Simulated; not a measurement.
# How long does RPA@r²SCAN take for C2H6O2Si?

C2H6O2Si has 11 atoms, and is taken here with a charge of −1 and with spin multiplicity 2. A run at the RPA@r²SCAN/6-31G level (61 basis functions) needed 4.0 s, on 4 threads of an Arm Neoverse V2.

Neighbour distances include: Si–O 1.62 to 1.64 Å, Si–C 1.79 Å, C–O 1.41 to 1.50 Å, Si–H 1.48 Å. Single points, run with an electronic-structure code. Settings: unrestricted. Each one ran with 4 threads of an Arm Neoverse V2.
- PBE-QIDH (def2-SVP, 104 functions; 9 frozen orbitals; also forces): 3.6 s; energy −518.81918 hartree
- RPA@r²SCAN (6-31G, 61 functions; 9 frozen orbitals): 4.0 s; energy −518.27313 hartree, correlation energy −0.73522 hartree

No cost ratio is given, since the runs differ in settings.

The RPA@r²SCAN/6-31G run was launched with `dft run in.yaml --threads 4 --pin off --events-out ev --progress --plain --max-ram 10444MiB`.

Each time is the wall time of a single run on a shared host, where other jobs can slow it. The program was a development build of December 2026, and later builds may differ in speed. Unless noted, its times include a search for a lower state from other starts. Results belong to these settings; their convergence is not shown here.
